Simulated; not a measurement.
# BSi71N96H at 3 levels of theory: results, times and hardware

The system is a supercell of composition BSi71N96H with a charge of −1 per cell. A run at the HSE06 level (169 atoms, 1×1×1 k mesh) took 10 min, on 8 threads of an Intel Xeon Platinum 8488C (Sapphire Rapids), building on an earlier run.

Cell: 169 atoms, edges of 13.273, 13.273 and 11.705 Å, angles of 90°, 90° and 120°, 10.57 Å³ per atom. Single points with forces, computed with an electronic-structure code. Settings: a 1×1×1 k mesh; spin-polarised; total moment held. Each run used 8 threads of an Intel Xeon Platinum 8488C (Sapphire Rapids).

| Method | Basis | Gap (eV) | Largest force (eV/Å) | Net moment (μB) | Wall time | Notes |
| --- | --- | --- | --- | --- | --- | --- |
| PBE | PAW (an earlier set), 420 eV | 1.09 | 0.018 | 1.00 | 14 s | started from an earlier run |
| r²SCAN | PAW (an earlier set), 500 eV | 1.79 | 0.332 | 1.00 | 69 s |  |
| HSE06 | PAW (an earlier set), 420 eV | 2.53 | 0.265 | 1.00 | 10 min | started from an earlier run; also populations, field gradients and analysis of states |

No ratio to PBE is drawn for r²SCAN or HSE06, since the runs differ in settings. The gap is 1.44 eV wider with HSE06 than with PBE.

The HSE06 run was launched with `dft run input.yaml --threads 8 --pin off --max-ram 19783MiB --backend cpu --events-out ev --progress --plain --runs-dir out`.

Each time is the wall time of a single run on a shared host, where other jobs can slow it. The times of the program are those of a development build of December 2026. With spin, its times can include a search for a lower state. Gaps lie between the cell's highest filled and lowest empty level on the k mesh. The results hold for the settings shown, and need not be converged.
